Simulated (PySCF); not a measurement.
Timings for C4H6Cl4: WP04 and PBE0

C4H6Cl4 (SMILES ClC(Cl)CCC(Cl)Cl) has 14 atoms, and is taken here as neutral and with spin multiplicity 1. A run at the PBE0/def2-SVP level (158 basis functions) finished in 9.9 s in PySCF, on 1 thread of an Arm Neoverse V1. Every run below took under a minute.

Neighbour distances: C–Cl 1.78 Å, C–C 1.52 to 1.53 Å, C–H 1.09 Å. NMR calculation, computed with PySCF 2.14.0 (with in-house routines). Settings: pcSseg-1 (194 functions); density fitting; continuum solvent, acetonitrile. WP04 took 28 s on 1 thread of an Arm Neoverse V1. Result: mean C shielding 104.3 ppm, mean H shielding 27.98 ppm, HOMO–LUMO gap 7.44 eV.

The geometry is the same as above. Single point, computed with PySCF 2.14.0 (with in-house routines). Settings: def2-SVP (158 functions); density fitting; continuum solvent, acetonitrile. PBE0 took 9.9 s on 1 thread of an Arm Neoverse V1. Result: energy −1995.36518 hartree, HOMO–LUMO gap 8.93 eV, dipole 3.40 D.

Each time is the wall time of a single run on a host shared with other jobs, which makes it rough. The results hold for the settings shown, and need not be converged.
